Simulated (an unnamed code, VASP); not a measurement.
# What PBE and r²SCAN cost for Na2V2Te3

The system is a crystal of composition Na2V2Te3. A run at the r²SCAN level (7 atoms, 6×6×4 k mesh) took 20 min in VASP, with 1 MPI rank on an Intel Xeon (Emerald Rapids).

Starting cell: 7 atoms, space group P-3m1, edges of 4.875, 4.875 and 10.629 Å, angles of 90°, 90° and 120°, 31.25 Å³ per atom. Relaxation of cell and atoms, computed with the unnamed code. Further output: populations. Settings: plane waves to 420 eV with PAW; a 6×6×4 k mesh; spin-polarised; PBE. Result: relaxed volume 31.26 Å³/atom, no gap, net moment 6.00 μB.

Another cell: 7 atoms, space group P-3m1, edges of 4.874, 4.874 and 10.637 Å, angles of 90°, 90° and 120°, 31.26 Å³ per atom. Single point with forces, stress and populations, run with VASP 6.6.1. Settings: plane waves to 550 eV with PAW (Na_pv, Te, V_sv); a 6×6×4 k mesh; spin-polarised. r²SCAN took 20 min with 1 MPI rank on an Intel Xeon (Emerald Rapids). Result: no gap, pressure −0.2 GPa, largest force 0.117 eV/Å, net moment 6.00 μB.

The time of r²SCAN includes a first step with PBE, which took 6.6 min.

Each step of the r²SCAN run was launched with `mpirun -np 1 vasp_std > vasp.out`.

Times are wall-clock times, each measured once on a host shared with other jobs, which makes it rough. Results belong to these settings; their convergence is not shown here.
